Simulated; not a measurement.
# The cost of calculations on ZrMo3C

The system is a crystal of composition ZrMo3C. A run at the r²SCAN level (5 atoms, 10×10×6 k mesh) took 44 s, on 1 thread of an Intel Xeon at 2.5 GHz (Skylake/Cascade Lake). Every run below took under five minutes.

Cell: 5 atoms, space group P4/mmm, edges of 3.283, 3.283 and 7.009 Å, angles of 90°, 15.11 Å³ per atom. Single points with forces and stress, computed with an electronic-structure code. Settings: a 10×10×6 k mesh; no spin polarisation. Each one ran with 1 thread of an Intel Xeon at 2.5 GHz (Skylake/Cascade Lake).

| Method | Basis | Gap (eV) | Pressure (GPa) | Largest force (eV/Å) | Wall time | Notes |
| --- | --- | --- | --- | --- | --- | --- |
| PBE | PAW, 420 eV | none | 0.0 | 0.005 | 2.6 min | also bands on a path, DOS, Bader charges, populations and fields on a grid |
| r²SCAN | PAW, 500 eV | none | −1.4 | 0.031 | 44 s |  |

No cost ratio is given, since the runs differ in settings.

The r²SCAN run was launched with `dft run input.yaml --threads 1 --pin off --max-ram 2560MiB --backend cpu --events-out ev --progress --plain --runs-dir out`.

Times are wall-clock times, each measured once on a shared host, where other jobs can slow it. The program was a development build of December 2026, and later builds may differ in speed. The results hold for the settings shown, and need not be converged.
